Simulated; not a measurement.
# CH4BLiSi at 2 levels of theory: results, times and hardware

CH4BLiSi has 8 atoms, and is taken here as neutral and with spin multiplicity 1. A run at the r²SCAN-D4/def2-SVP level (75 basis functions) finished in 2.4 s, on 1 thread of an Arm Neoverse V1. Every run below took under ten seconds.

Neighbour distances include: Si–C 1.81 Å, Li–Si 2.42 Å, B–C 1.49 Å, Si–H 1.49 Å. Single points, run with an electronic-structure code. Each one ran with 1 thread of an Arm Neoverse V1.
- r²SCAN-D4 (def2-SVP, 75 functions; no search from other starts): 2.4 s; energy −362.08518 hartree
- HF (STO-3G, 28 functions): 0.16 s; energy −356.94927 hartree

No ratio is drawn from the two times, since the runs differ in settings.

The r²SCAN-D4/def2-SVP run was launched with `dft run input.yaml --threads 1 --pin off --max-ram 2610MiB --events-out events.jsonl --progress --plain --runs-dir runs`.

Each time is the wall time of a single run on a shared host, where other jobs can slow it. The times of the program are those of a development build of December 2026. Unless noted, its times include a search for a lower state from other starts. The results hold for the settings shown, and need not be converged.
